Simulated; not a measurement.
# What PBE and CCSD(T) cost for C3H9Cl2Nb

C3H9Cl2Nb has 15 atoms, and is taken here with a charge of +1 and with spin multiplicity 2. A run at the CCSD(T)/def2-SVP level (154 basis functions) needed 21 s, on one NVIDIA H100 GPU and 2 threads of an AMD EPYC 7R13 (Zen 3), building on an earlier run. Every run below took under five minutes.

Neighbour distances: Nb–Cl 2.33 to 2.34 Å, Nb–C 2.14 Å, C–H 1.10 to 1.11 Å. Single points, run with an electronic-structure code. Settings: unrestricted; no search from other starts; core potential.
- PBE-D4 (def2-TZVP, 261 functions; started from an earlier run): 15 s on 2 threads of an AMD EPYC 7R13 (Zen 3); energy −1096.43800 hartree
- B3LYP-D4 (def2-TZVP, 261 functions; started from an earlier run): 45 s on 2 threads of an AMD EPYC 7R13 (Zen 3); energy −1097.01446 hartree
- PBE0-D4 (def2-TZVP, 261 functions): 1.9 min on 2 threads of an AMD EPYC 7R13 (Zen 3); energy −1096.47371 hartree
- CCSD(T) (def2-SVP, 154 functions; 13 frozen orbitals; started from an earlier run): 21 s on one NVIDIA H100 GPU and 2 threads of an AMD EPYC 7R13 (Zen 3); energy −1094.68406 hartree, correlation energy −1.12980 hartree

No ratio to PBE-D4/def2-TZVP is drawn for B3LYP-D4/def2-TZVP, PBE0-D4/def2-TZVP or CCSD(T)/def2-SVP, because of different hardware or settings or a start from an earlier run.

The CCSD(T)/def2-SVP run was launched with `dft run in.yaml --threads 2 --pin off --events-out ev --progress --plain --max-ram 32768MiB --backend cuda --devices 0, --max-vram 18GiB`.

Times are wall-clock times, each measured once on a host shared with other jobs, which makes it rough. Other jobs may have used the GPU too. The program was a development build of December 2026, and later builds may differ in speed. Results belong to these settings; their convergence is not shown here.
